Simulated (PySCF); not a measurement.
# Timings for C2HAlClF: SVWN5, CCSD(T) and more

C2HAlClF (SMILES C#[C][Al]([F])[Cl]) has 6 atoms, and is taken here as neutral and with spin multiplicity 1. A run at the CCSD(T)/ANO-RCC-VDZP level (83 basis functions) needed 38 s in PySCF, on 1 thread of an Arm Neoverse V1. Every run below took under five minutes.

Neighbour distances include: Al–Cl 2.07 Å, Al–F 1.64 Å, Al–C 1.88 Å, C–C 1.21 Å. Single points, computed with PySCF 2.14.0.

| Method | Basis | Energy (hartree) | Correlation energy (hartree) | HOMO–LUMO gap (eV) | Dipole (D) | Wall time | Hardware | Notes |
| --- | --- | --- | --- | --- | --- | --- | --- | --- |
| SVWN5 | def2-TZVP (173 functions) | −875.60864 | – | 5.12 | 2.04 | 2.3 min | 1 thread, Intel Xeon at 2.5 GHz (Skylake/Cascade Lake) | also forces |
| HF | def2-SVP (83 functions) | −876.92294 | – | 13.17 | 2.41 | 9.1 s | 1 thread, Intel Xeon at 2.5 GHz (Skylake/Cascade Lake) | also forces |
| B3LYP | 6-31G* (85 functions) | −879.37432 | – | 6.70 | 2.29 | 57 s | 1 thread, Intel Xeon at 2.5 GHz (Skylake/Cascade Lake) | Cartesian functions; also forces |
| PBE0 | def2-SVP (83 functions) | −878.56067 | – | 7.31 | 2.14 | 43 s | 1 thread, Intel Xeon at 2.5 GHz (Skylake/Cascade Lake) | also forces |
| MP2 | 3-21G (55 functions) | −873.16943 | −0.36959 | – | – | 7.2 s | 1 thread, Intel Xeon at 2.5 GHz (Skylake/Cascade Lake) | 13 frozen orbitals; also forces |
| G₀W₀@BP86 | 6-31G* (80 functions) | – | – | 11.25 | – | 19 s | 1 thread, Arm Neoverse V2 |  |
| CCSD(T) | ANO-RCC-VDZP (83 functions) | −880.00214 | −0.68602 | – | – | 38 s | 1 thread, Arm Neoverse V1 | 13 frozen orbitals; sfX2C |

With matching settings and hardware, PBE0/def2-SVP took about 4.8 times as long as HF/def2-SVP. No ratio to HF/def2-SVP is drawn for the other higher levels, since the runs differ in hardware or settings. The GW gap is that between quasiparticle levels.

The CCSD(T)/ANO-RCC-VDZP run was launched with `OMP_NUM_THREADS=1 python input.py`.

Times are wall-clock times, each measured once on a shared host, where other jobs can slow it. Results belong to these settings; their convergence is not shown here.
